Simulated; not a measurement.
# What PBEsol and HSE06 cost for NaBr

The system is a periodic cell of composition NaBr. A run at the HSE06 level (64 atoms, 1×1×1 k mesh) needed 5.1 min, on 7 threads of an Arm Neoverse V2. Every run below took under ten minutes.

Cell: 64 atoms, space group Fm-3m, edges of 11.854 Å, angles of 90°, 26.03 Å³ per atom. Single points with forces, populations and analysis of states, computed with an electronic-structure code. Settings: no spin polarisation.
- PBEsol (plane waves to 420 eV with PAW; 1×1×1 shifted mesh; symmetry off; also stress): 6.4 s on one NVIDIA GB300 GPU and 8 threads of an Arm Neoverse V2; gap 4.67 eV
- r²SCAN (plane waves to 500 eV with PAW; 1×1×1 shifted mesh; symmetry off): 9.8 s on one NVIDIA GB300 GPU and 8 threads of an Arm Neoverse V2; gap 5.60 eV
- HSE06 (plane waves to 420 eV with PAW; 1×1×1 mesh): 5.1 min on 7 threads of an Arm Neoverse V2; gap 5.45 eV
- HSE06 (plane waves to 420 eV with PAW; 1×1×1 shifted mesh; symmetry off): 34 s on one NVIDIA GB300 GPU and 8 threads of an Arm Neoverse V2; gap 6.05 eV

No ratio to PBEsol is drawn for r²SCAN, HSE06 (CPU) or HSE06 (GPU), since the runs differ in hardware or settings. The gap is 1.38 eV wider with HSE06 (GPU) than with PBEsol.

The HSE06 (CPU) run was launched with `dft run in.yaml --threads 7 --pin off --max-ram 13300MiB --runs-dir r --events-out ev --progress --plain`.

Times are wall-clock times, each measured once on a host shared with other jobs, which makes it rough. Other jobs may have used the GPU too. The program was a development build of December 2026, and later builds may differ in speed. Gaps are read on the k mesh, which can miss the band edges. The results hold for the settings shown, and need not be converged.
